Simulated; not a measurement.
# How long does r²SCAN take for SnPH2O?

SnPH2O has 5 atoms, and is taken here with a charge of +1 and with spin multiplicity 1. A run at the r²SCAN-D4/def2-SVP level (68 basis functions) finished in 5.7 s, on 1 thread of an Intel Xeon at 2.5 GHz (Skylake/Cascade Lake). Every run below took under ten seconds.

Neighbour distances: Sn–P 2.97 Å, P–O 1.48 Å, Sn–H 1.97 Å, P–H 1.43 Å. Single points, computed with an electronic-structure code. Each run used 1 thread of an Intel Xeon at 2.5 GHz (Skylake/Cascade Lake).
- r²SCAN-D4 (def2-SVP, 68 functions; no search from other starts; core potential): 5.7 s; energy −631.57716 hartree, HOMO–LUMO gap 1.93 eV
- HF (STO-3G, 43 functions): 2.7 s; energy −6374.89250 hartree

No ratio is drawn from the two times, since the runs differ in settings. A busy host probably lengthened the runs of r²SCAN-D4/def2-SVP and HF/STO-3G.

The r²SCAN-D4/def2-SVP run was launched with `dft run input.yaml --threads 1 --pin off --max-ram 2610MiB --events-out events.jsonl --progress --plain --runs-dir runs`.

Times are wall-clock times, each measured once on a host shared with other jobs, which makes it rough. The program was a development build of December 2026, and later builds may differ in speed. Unless noted, its times include a search for a lower state from other starts. Results belong to these settings; their convergence is not shown here.
